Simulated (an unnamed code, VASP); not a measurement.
How long does r²SCAN take for Hf?

The system is a crystal of composition Hf. A relaxation of the atoms and part of the cell at the r²SCAN level (1 atom, 12×12×13 k mesh) needed 15 s in the unnamed code, on 4 threads of an Intel Xeon Platinum 8488C (Sapphire Rapids).

Starting cell: 3 atoms, space group R-3m, edges of 8.285 Å, angles of 23.2°, 25.87 Å³ per atom. Relaxations of cell and atoms, computed with VASP 6.6.1. Settings: plane waves to 600 eV with PAW (Hf_pv); a 6×6×6 k mesh; no spin polarisation.

Method  Relaxed volume (Å³/atom)  Gap (eV)
PBE     22.56                     none
PBEsol  21.65                     none

Starting cell: 1 atom, space group R-3m, edges of 3.080, 3.080 and 3.211 Å, angles of 61.3°, 118.7° and 120°, 21.97 Å³ per atom. Relaxation of the atoms and part of the cell, run with the unnamed code. Settings: plane waves to 500 eV with PAW; a 12×12×13 k mesh; no spin polarisation. r²SCAN took 15 s on 4 threads of an Intel Xeon Platinum 8488C (Sapphire Rapids). Result: relaxed volume 21.58 Å³/atom, no gap.

The r²SCAN run was launched with:
    dft run input.yaml --threads 4 --pin off --max-ram 10240MiB --backend cpu --events-out ev --progress --plain --runs-dir out

Times are wall-clock times, each measured once on a shared host, where other jobs can slow it. The unnamed code was a development build of December 2026, and later builds may differ in speed. Results belong to these settings; their convergence is not shown here.
